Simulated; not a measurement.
# What PBE0 and CCSD(T) cost for C2H3Al2F

C2H3Al2F has 8 atoms, and is taken here as neutral and with spin multiplicity 1. A run at the CCSD(T)/def2-SVP level (93 basis functions) took 8.7 s, on 2 threads of an AMD EPYC (Zen 3). Every run below took under a minute.

Neighbour distances include: Al–F 1.85 to 1.91 Å, Al–C 1.99 Å, C–C 1.22 Å, Al–H 1.58 Å. Single points, run with an electronic-structure code. Each one ran with 2 threads of an AMD EPYC (Zen 3).
- PBE0 (def2-TZVPD, 227 functions; also forces): 25 s; energy −662.39435 hartree, HOMO–LUMO gap 5.37 eV, dipole 3.55 D
- MP2 (def2-TZVPP, 219 functions; 13 frozen orbitals): 11 s; energy −661.57298 hartree, correlation energy −0.69634 hartree
- CCSD(T) (def2-SVP, 93 functions; 13 frozen orbitals): 8.7 s; energy −661.10421 hartree, correlation energy −0.60908 hartree

No ratio to PBE0/def2-TZVPD is drawn for MP2/def2-TZVPP or CCSD(T)/def2-SVP, since the runs differ in settings.

The CCSD(T)/def2-SVP run was launched with `dft run input.yaml --threads 2 --pin off --max-ram 4350MiB --events-out events.jsonl --progress --plain --runs-dir runs`.

Times are wall-clock times, each measured once on a host shared with other jobs, which makes it rough. The times of the program are those of a development build of December 2026. Unless noted, its times include a search for a lower state from other starts. The results hold for the settings shown, and need not be converged.
